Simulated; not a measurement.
# What r²SCAN and PBE0 cost for GaH2OCl3

GaH2OCl3 has 7 atoms, and is taken here as neutral and with spin multiplicity 1. A geometry optimisation at the PBE0-D4/def2-SVP level (110 basis functions) took 49 s, on 2 threads of an Arm Neoverse V2.

Neighbour distances at the start: Ga–Cl 2.12 to 2.13 Å, Ga–O 1.79 Å, Cl–H 1.33 Å, O–H 0.97 Å. No bond of normal length joins GaHOCl2 and HCl, which come within 2.21 Å. Geometry optimisation, run with an electronic-structure code. Settings: def2-SVP (110 functions). PBE0-D4 took 49 s on 2 threads of an Arm Neoverse V2. Result: energy −3380.56629 hartree, dipole 4.62 D.

Neighbour distances at the start: Ga–Cl 2.12 to 2.13 Å, Ga–O 1.79 Å, Cl–H 1.34 Å, O–H 0.97 Å. No bond of normal length joins GaHOCl2 and HCl, which come within 2.21 Å. Geometry optimisation, run with an electronic-structure code. Settings: def2-SVP (110 functions). r²SCAN took 49 s on 4 threads of an Arm Neoverse V1. Result: energy −3381.21785 hartree, dipole 4.65 D.

The PBE0-D4 run was launched with `dft run input.yaml --threads 2 --pin off --max-ram 3072MiB --backend cpu --events-out ev --progress --plain --runs-dir out`.

Each time is the wall time of a single run on a shared host, where other jobs can slow it. The times of the program are those of a development build of December 2026. Unless noted, its times include a search for a lower state from other starts. Results belong to these settings; their convergence is not shown here.
